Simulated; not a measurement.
# What HF and r²SCAN cost for BHO2

BHO2 has 4 atoms, and is taken here as neutral and with spin multiplicity 1. A run at the r²SCAN-D4/def2-SVP level (47 basis functions) took 0.95 s, on 1 thread of an Arm Neoverse V1. Every run below took under ten seconds.

Neighbour distances: O–O 1.43 Å, B–O 1.33 to 1.57 Å, O–H 0.97 Å. Single points, computed with an electronic-structure code. Hardware for each run: 1 thread of an Arm Neoverse V1.
- r²SCAN-D4 (def2-SVP, 47 functions; no search from other starts): 0.95 s; energy −175.48637 hartree
- HF (STO-3G, 16 functions): 0.08 s; energy −172.47095 hartree

No ratio is drawn from the two times, since the runs differ in settings.

The r²SCAN-D4/def2-SVP run was launched with `dft run input.yaml --threads 1 --pin off --max-ram 2610MiB --events-out events.jsonl --progress --plain --runs-dir runs`.

Times are wall-clock times, each measured once on a host shared with other jobs, which makes it rough. The times of the program are those of a development build of December 2026. Unless noted, its times include a search for a lower state from other starts. Results belong to these settings; their convergence is not shown here.
